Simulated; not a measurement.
# Timings for C6H4N2O2: r²SCAN, CCSD(T) and more

C6H4N2O2 (SMILES O=Cc1ccnc(C=O)n1) has 14 atoms, and is taken here as neutral and with spin multiplicity 1. A run at the CCSD(T)/def2-SVP level (160 basis functions) finished in 3.6 min, on 2 threads of an Intel Xeon at 2.5 GHz (Skylake/Cascade Lake). Every run below took under five minutes.

Neighbour distances: C–O 1.20 Å, C–N 1.33 Å, C–C 1.39 to 1.50 Å, C–H 1.09 to 1.12 Å. Single points, computed with an electronic-structure code. Each one ran with 2 threads of an Intel Xeon at 2.5 GHz (Skylake/Cascade Lake).
- MP2 (def2-TZVPP, 366 functions; 10 frozen orbitals): 75 s; energy −490.08195 hartree, correlation energy −1.75806 hartree
- CCSD(T) (def2-SVP, 160 functions; 10 frozen orbitals): 3.6 min; energy −489.28668 hartree, correlation energy −1.52473 hartree

No ratio is drawn from the two times, since the runs differ in settings.

Another geometry was used too. Neighbour distances: C–O 1.20 Å, C–N 1.32 to 1.33 Å, C–C 1.39 to 1.49 Å, C–H 1.08 to 1.11 Å. Single point, run with an electronic-structure code. Settings: def2-SVP (160 functions); no search from other starts. r²SCAN-D4 took 8.1 s on 2 threads of an Intel Xeon at 2.5 GHz (Skylake/Cascade Lake). Result: energy −490.33464 hartree, HOMO–LUMO gap 2.63 eV.

The CCSD(T)/def2-SVP run was launched with `dft run input.yaml --threads 2 --pin off --max-ram 5220MiB --events-out events.jsonl --progress --plain --runs-dir runs`.

Each time is the wall time of a single run on a shared host, where other jobs can slow it. The program was a development build of December 2026, and later builds may differ in speed. Unless noted, its times include a search for a lower state from other starts. The results hold for the settings shown, and need not be converged.
